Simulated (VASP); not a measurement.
# Li16SbS7 at 2 levels of theory: results, times and hardware

The system is a supercell of composition Li16SbS7 with a charge of −1 per cell. A run at the r²SCAN level (24 atoms, 3×3×3 k mesh) took 14 min in VASP, with 1 MPI rank on an Intel Xeon 6975P-C (Granite Rapids).

Cell: 24 atoms, edges of 8.019 Å, angles of 60°, 15.19 Å³ per atom. Single points with forces and stress, run with VASP 6.6.1. Settings: a 3×3×3 k mesh; no spin polarisation.
- PBE (plane waves to 650 eV with PAW (Li_sv, S, Sb)): 4.3 min with 1 MPI rank on an Intel Xeon; largest force 0.046 eV/Å
- r²SCAN (plane waves to 520 eV with PAW (Li_sv, S, Sb); also field gradients): 14 min with 1 MPI rank on an Intel Xeon 6975P-C (Granite Rapids); largest force 0.048 eV/Å

No ratio is drawn from the two times, since the runs differ in hardware and settings. The time of r²SCAN includes a first step with PBE, which took 2.9 min. A busy host probably lengthened the run of r²SCAN.

Each step of the r²SCAN run was launched with `mpirun -np 1 vasp_std > vasp.out`.

Each time is the wall time of a single run on a shared host, where other jobs can slow it. Results belong to these settings; their convergence is not shown here.
